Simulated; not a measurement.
# ReSe2 at 3 levels of theory: results, times and hardware

ReSe2 has 3 atoms, and is taken here with a charge of −1 and with spin multiplicity 1. A run at the PBE0-D4/def2-TZVPD level (157 basis functions) finished in 5.5 s, on 4 threads of an Arm Neoverse V2, building on an earlier run. Every run below took under ten seconds.

Neighbour distances: Re–Se 2.22 Å. Single points, run with an electronic-structure code. Settings: def2-TZVPD (157 functions); no search from other starts; core potential; started from an earlier run. Each one ran with 4 threads of an Arm Neoverse V2.
- PBE-D4: 2.2 s; energy −4880.82808 hartree
- r²SCAN-D4: 4.2 s; energy −4881.50731 hartree, HOMO–LUMO gap 0.44 eV
- PBE0-D4: 5.5 s; energy −4880.90782 hartree, HOMO–LUMO gap 2.26 eV

No ratio to PBE-D4 is drawn for r²SCAN-D4 or PBE0-D4, because of a start from an earlier run. The highest filled level lies above zero in at least one run, where the extra charge is then held only by the finite basis.

The PBE0-D4 run was launched with `dft run in.yaml --threads 4 --pin off --events-out ev --progress --plain --max-ram 3916MiB`.

Each time is the wall time of a single run on a shared host, where other jobs can slow it. The times of the program are those of a development build of December 2026. Results belong to these settings; their convergence is not shown here.
